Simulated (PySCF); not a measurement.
# How long does PBE0 take for H2Cl3?

H2Cl3 (SMILES Cl.Cl.[Cl-]) has 5 atoms, and is taken here with a charge of −1 and with spin multiplicity 1. An NMR calculation at the PBE0/aug-pcSseg-2 level (223 basis functions) took 11 s in PySCF, on 1 thread of an Intel Xeon 6975P-C (Granite Rapids). Every run below took under a minute.

Neighbour distances: Cl–H 1.40 Å. No bond of normal length joins HCl, Cl and HCl, which come within 1.82 Å. TDDFT calculation with polarisability, computed with PySCF 2.14.0 (with in-house routines). Settings: def2-SVPD (97 functions); density fitting. CAM-B3LYP (6 singlets and 2 triplets) took 3.4 s on 1 thread of an Intel Xeon 6975P-C (Granite Rapids). Result: lowest singlet excitation 7.32 eV, HOMO–LUMO gap 10.35 eV.

The geometry is the same as above. NMR calculation with field gradients, computed with PySCF 2.14.0 (with in-house routines). Settings: aug-pcSseg-2 (223 functions); density fitting. PBE0 took 11 s on 1 thread of an Intel Xeon 6975P-C (Granite Rapids). Result: mean H shielding 16.82 ppm, HOMO–LUMO gap 6.78 eV.

Each time is the wall time of a single run on a shared host, where other jobs can slow it. Results belong to these settings; their convergence is not shown here.
